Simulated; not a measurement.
# Si2NH4 at 6 levels of theory: results, times and hardware

Si2NH4 has 7 atoms, and is taken here as neutral and with spin multiplicity 2. A run at the CCSD(T)/def2-TZVPP level (171 basis functions) needed 1.8 min, on 2 threads of an Arm Neoverse V1. Every run below took under five minutes.

Neighbour distances: Si–Si 2.28 Å, Si–N 1.61 Å, Si–H 1.48 Å, N–H 1.01 Å. Single points, run with an electronic-structure code. Settings: def2-TZVPP (171 functions); unrestricted. Each one ran with 2 threads of an Arm Neoverse V1.

| Method | Energy (hartree) | Correlation energy (hartree) | Wall time | Notes |
| --- | --- | --- | --- | --- |
| PBE-D4 | −635.74713 | – | 4.1 s |  |
| r²SCAN-D4 | −636.02465 | – | 10 s |  |
| B3LYP-D4 | −636.15916 | – | 5.0 s |  |
| PBE0-D4 | −635.79803 | – | 5.5 s |  |
| ωB97M-V | −636.02894 | – | 19 s |  |
| CCSD(T) | −635.09765 | −0.48744 | 1.8 min | 11 frozen orbitals |

No ratio to PBE-D4 is drawn for the higher levels, because of different settings or searches for a lower state. ⟨S²⟩ of the unrestricted determinant reaches 1.00, against 0.75 for a pure spin state. The T1 diagnostic reaches 0.046, so coupled cluster is less dependable here than usual.

The CCSD(T) run was launched with `dft run in.yaml --threads 2 --pin off --events-out ev --progress --plain --max-ram 4352MiB`.

Each time is the wall time of a single run on a host shared with other jobs, which makes it rough. The program was a development build of December 2026, and later builds may differ in speed. Unless noted, its times include a search for a lower state from other starts. Results belong to these settings; their convergence is not shown here.
